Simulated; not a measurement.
Timings for CH3F2I: PBE, CCSD(T) and more

CH3F2I (SMILES FCF.I) has 7 atoms, and is taken here as neutral and with spin multiplicity 1. A run at the CCSD(T)/def2-SVPD level (125 basis functions) took 85 s, on 1 thread of an Intel Xeon at 2.5 GHz (Skylake/Cascade Lake).

Neighbour distances: C–F 1.35 Å, I–H 1.61 Å, C–H 1.09 Å. No bond of normal length joins CH2F2 and HI, which come within 3.44 Å. Single points, run with an electronic-structure code. Settings: def2-SVPD (125 functions); core potential. Each run used 1 thread of an Intel Xeon at 2.5 GHz (Skylake/Cascade Lake).

Method                Energy (hartree)  Correlation energy (hartree)  Wall time  Notes
PBE                   −536.86322        –                             4.8 s
PBEsol-D3(BJ)-ATM     −535.82266        –                             5.4 s
r²SCAN-D3(BJ)-ATM     −537.11920        –                             9.3 s
B3LYP-D3(BJ)-ATM      −537.22083        –                             6.3 s
CAM-B3LYP-D3(BJ)-ATM  −537.05651        –                             8.1 s
ωB97M-V               −537.01964        –                             21 s
CCSD(T)               −535.67752        −0.71962                      85 s       7 frozen orbitals

On like hardware and at like settings, ωB97M-V took about 4.4 times as long as PBE. No ratio to PBE is drawn for r²SCAN-D3(BJ)-ATM or CCSD(T), since the runs differ in settings.

The CCSD(T) run was launched with:
    dft run run.yaml --threads 1 --pin off --max-ram 2610MiB --events-out events.jsonl --progress --plain --runs-dir runs

Times are wall-clock times, each measured once on a host shared with other jobs, which makes it rough. The program was a development build of December 2026, and later builds may differ in speed. Unless noted, its times include a search for a lower state from other starts. The results hold for the settings shown, and need not be converged.
